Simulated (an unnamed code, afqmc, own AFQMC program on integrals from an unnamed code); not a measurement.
Timings for C2H8OSi: PBE, MP2 and more

C2H8OSi has 12 atoms, and is taken here as neutral and with spin multiplicity 3, which need not be its ground state. A run at the MP2/def2-QZVPP level (481 basis functions) needed 19 s in the unnamed code, on one NVIDIA H100 GPU and 1 thread of an AMD EPYC 7R13 (Zen 3).

Neighbour distances include: Si–O 1.67 Å, Si–C 1.88 Å, C–C 1.53 Å, Si–H 1.49 to 1.50 Å. The geometry need not be a minimum. Single points, run with the unnamed code. Settings: unrestricted.

Method   Basis                       Energy (hartree)  Correlation energy (hartree)  Wall time  Hardware                                           Notes
PBE      def2-TZVP (178 functions)   −445.28565        –                             17 s       1 thread, AMD EPYC 7R13 (Zen 3)
r²SCAN   def2-TZVP (178 functions)   −445.51140        –                             26 s       1 thread, AMD EPYC 7R13 (Zen 3)
B3LYP    def2-TZVP (178 functions)   −445.65141        –                             14 s       1 thread, AMD EPYC 7R13 (Zen 3)
PBE0     def2-TZVP (178 functions)   −445.31367        –                             17 s       1 thread, AMD EPYC 7R13 (Zen 3)
ωB97M-V  def2-TZVP (178 functions)   −445.49979        –                             90 s       1 thread, AMD EPYC 7R13 (Zen 3)
B2PLYP   def2-TZVP (178 functions)   −445.34583        –                             34 s       1 thread, AMD EPYC 7R13 (Zen 3)                    8 frozen orbitals
MP2      def2-QZVPP (481 functions)  −444.82192        −0.72905                      19 s       1 × NVIDIA H100 + 1 thread, AMD EPYC 7R13 (Zen 3)  8 frozen orbitals

No ratio to PBE/def2-TZVP is drawn for the higher levels, because of different hardware or settings or searches for a lower state.

The geometry is the same as above. Single point, run with afqmc (an in-house AFQMC program). Settings: def2-TZVP (178 functions); unrestricted; 26 correlated electrons; integrals made beforehand; AFQMC/CISD (phaseless, with the CISD trial state; statistical error 0.76 millihartree). Result: energy −444.82653 hartree.

The MP2/def2-QZVPP run was launched with:
    dft run in.yaml --threads 1 --pin off --events-out ev --progress --plain --max-ram 16896MiB --backend cuda --devices 0, --max-vram 18GiB

Each time is the wall time of a single run on a shared host, where other jobs can slow it. Other jobs may have used the GPU too. The times of the unnamed code are those of a development build of December 2026. Unless noted, its times include a search for a lower state from other starts. Results belong to these settings; their convergence is not shown here.
